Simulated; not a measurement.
CH6SSiSn: results and run times by method

CH6SSiSn has 10 atoms, and is taken here as neutral and with spin multiplicity 1. A run at the CCSD(T)/def2-TZVPP level (249 basis functions) took 3.3 min, on 4 threads of an Arm Neoverse V1. Every run below took under five minutes.

Neighbour distances include: Sn–S 2.43 Å, Sn–Si 2.94 Å, Sn–C 2.15 Å, Si–S 2.15 Å. Single points, run with an electronic-structure code. Settings: core potential. Each run used 4 threads of an Arm Neoverse V1.

Method     Basis                       Energy (hartree)  Correlation energy (hartree)  HOMO–LUMO gap (eV)  Dipole (D)  Wall time  Notes
PBE-D4     def2-TZVPP (249 functions)  −943.39688        –                             4.18                2.54        3.1 s      also forces
r²SCAN-D4  def2-TZVPP (249 functions)  −943.78027        –                             4.73                2.66        6.5 s      also forces
B3LYP-D4   def2-TZVPP (249 functions)  −943.90455        –                             5.64                2.59        7.0 s      also forces
PBE0-D4    def2-TZVPP (249 functions)  −943.47932        –                             6.10                –           4.2 s
ωB97X-V    def2-TZVPP (249 functions)  −943.64219        –                             10.23               –           11 s
B2PLYP     def2-TZVPP (249 functions)  −943.27404        –                             –                   –           7.5 s      15 frozen orbitals
MP2        def2-QZVPP (459 functions)  −942.32386        −1.04831                      –                   –           25 s       15 frozen orbitals
CCSD(T)    def2-TZVPP (249 functions)  −942.12434        −0.87266                      –                   –           3.3 min    15 frozen orbitals

On like hardware and at like settings, r²SCAN-D4/def2-TZVPP took about 2.1 times as long as PBE-D4/def2-TZVPP, and B3LYP-D4/def2-TZVPP about 2.3 times. No ratio to PBE-D4/def2-TZVPP is drawn for the other higher levels, since the runs differ in settings.

The CCSD(T)/def2-TZVPP run was launched with:
    dft run in.yaml --threads 4 --pin off --events-out ev --progress --plain --max-ram 10444MiB

Each time is the wall time of a single run on a host shared with other jobs, which makes it rough. The program was a development build of December 2026, and later builds may differ in speed. Unless noted, its times include a search for a lower state from other starts. The results hold for the settings shown, and need not be converged.
